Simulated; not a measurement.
# What PBE and HSE06 cost for AlSi15C16H

The system is a supercell of composition AlSi15C16H with a charge of +1 per cell. A run at the HSE06 level (33 atoms, 1×1×1 shifted k mesh) took 37 s, on one NVIDIA H100 GPU and 2 threads of an AMD EPYC 7R13 (Zen 3), building on an earlier run. Every run below took under a minute.

Cell: 33 atoms, edges of 7.586 Å, angles of 109.5°, 10.18 Å³ per atom. Single points with forces, computed with an electronic-structure code. Settings: a 1×1×1 shifted k mesh; spin-polarised; total moment held. Hardware for each run: one NVIDIA H100 GPU and 2 threads of an AMD EPYC 7R13 (Zen 3).

| Method | Basis | Gap (eV) | Largest force (eV/Å) | Net moment (μB) | Wall time | Notes |
| --- | --- | --- | --- | --- | --- | --- |
| LDA | PAW (an earlier set), 420 eV | 0.10 | 0.220 | 1.00 | 15 s |  |
| PBE | PAW (an earlier set), 550 eV | 0.14 | 0.030 | 1.00 | 18 s |  |
| r²SCAN | PAW (an earlier set), 500 eV | 0.24 | 0.379 | 1.00 | 27 s |  |
| HSE06 | PAW (an earlier set), 420 eV | – | 0.233 | – | 37 s | started from an earlier run; also populations, field gradients and analysis of states |

No ratio to PBE is drawn for r²SCAN or HSE06, since the runs differ in settings. At one k point in this cell, the results of HSE06 may be off. A busy host probably lengthened the runs of LDA, PBE and r²SCAN.

Times are wall-clock times, each measured once on a host shared with other jobs, which makes it rough. Other jobs may have used the GPU too. The times of the program are those of a development build of December 2026. With spin, its times can include a search for a lower state. Gaps lie between the cell's highest filled and lowest empty level on the k mesh. The 1×1×1 mesh is coarse, and a denser one would cost more. Results belong to these settings; their convergence is not shown here.
